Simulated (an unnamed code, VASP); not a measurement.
The cost of calculations on BiSb

The system is a crystal of composition BiSb.

Cell: 2 atoms, space group R3m, edges of 4.734 Å, angles of 56.1°, 34.13 Å³ per atom. Single points, run with the unnamed code. Settings: no spin polarisation.

Method    Basis        k mesh  Gap (eV)  Pressure (GPa)  Largest force (eV/Å)  Notes
PBE       PAW, 420 eV  6×6×6   0.13      0.8             0.070                 also forces and stress
r²SCAN    PAW, 500 eV  6×6×6   0.21      −0.1            0.104                 also forces and stress
G₀W₀@PBE  PAW, 500 eV  3×3×3   1.73      –               –                     426 empty bands; screening to 300 eV; contour deformation

No ratio to PBE is drawn for r²SCAN or G₀W₀@PBE, since the runs differ in hardware and settings. The 1.73 eV of G₀W₀@PBE is a quasiparticle gap; its starting point has 1.45 eV.

The cell is the same as above. Single points with forces and stress, run with VASP 6.6.1. Settings: a 6×6×6 k mesh; no spin polarisation.

Method  Basis                   Gap (eV)  Pressure (GPa)  Largest force (eV/Å)  Wall time  Hardware                                                 Notes
PBE     PAW (Bi_d, Sb), 520 eV  0.13      0.7             0.083                 24 s       1 MPI rank, AMD EPYC 9R45 (Zen 5)
r²SCAN  PAW (Bi_d, Sb), 550 eV  0.21      −0.1            0.089                 2.0 min    1 MPI rank, Intel Xeon Platinum 8481C (Sapphire Rapids)
HSE06   PAW (Bi_d, Sb), 520 eV  0.29      −1.3            0.205                 3.2 h      1 MPI rank, Intel Xeon Platinum 8259CL (Cascade Lake)    PRECFOCK = Fast; also bands on a path

No ratio to PBE is drawn for r²SCAN or HSE06, since the runs differ in hardware and settings. The gap is 0.16 eV wider with HSE06 than with PBE. The times of r²SCAN and HSE06 include a first step with PBE, which took 29 s and 20 s.

The starting cell is the same as above. Relaxations of cell and atoms, computed with VASP 6.6.1. Settings: no spin polarisation. Hardware for each run: 1 MPI rank on an Intel Xeon.

Method  Basis                   k mesh    Relaxed volume (Å³/atom)  Gap (eV)  Wall time
LDA     PAW (Bi_d, Sb), 500 eV  12×12×12  31.45                     0.06      11 min
r²SCAN  PAW (Bi_d, Sb), 550 eV  6×6×6     34.14                     0.21      6.3 min

No cost ratio is given, since the runs differ in settings. The time of r²SCAN includes a first relaxation with PBE, which took 3.2 min.

The G₀W₀@PBE run was launched with:
    dft run input.yaml --threads 4 --pin off --max-ram 12288MiB --backend cpu --events-out ev --progress --plain --runs-dir out

Each time is the wall time of a single run on a host shared with other jobs, which makes it rough. Gaps are read on the k mesh, which can miss the band edges. The results hold for the settings shown, and need not be converged.
